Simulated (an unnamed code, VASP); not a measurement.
# What HSE06 cost for Sr7Ti8GeO24

The system is a supercell of composition Sr7Ti8GeO24. A run at the HSE06 level (40 atoms, 1×1×1 shifted k mesh) took 85 s in the unnamed code, on 7 threads of an Arm Neoverse V2.

Cell: 40 atoms, edges of 7.783 Å, angles of 90°, 11.79 Å³ per atom. Single point with forces, populations and analysis of states, computed with the unnamed code. Settings: plane waves to 420 eV with PAW; a 1×1×1 shifted k mesh; no spin polarisation; symmetry off. HSE06 took 85 s on 7 threads of an Arm Neoverse V2. Result: gap 3.72 eV, largest force 0.241 eV/Å.

The cell is the same as above. Single point with forces and stress, computed with VASP 6.6.1. Settings: plane waves to 520 eV with PAW (Ge_d, O, Sr_sv, Ti_sv); a 1×1×1 shifted k mesh; no spin polarisation; symmetry off. PBEsol result: gap 2.39 eV, pressure 1.4 GPa, largest force 0.151 eV/Å.

Times are wall-clock times, each measured once on a shared host, where other jobs can slow it. The unnamed code was a development build of December 2026, and later builds may differ in speed. Gaps lie between the cell's highest filled and lowest empty level on the k mesh. The 1×1×1 mesh is coarse, and a denser one would cost more. The results hold for the settings shown, and need not be converged.
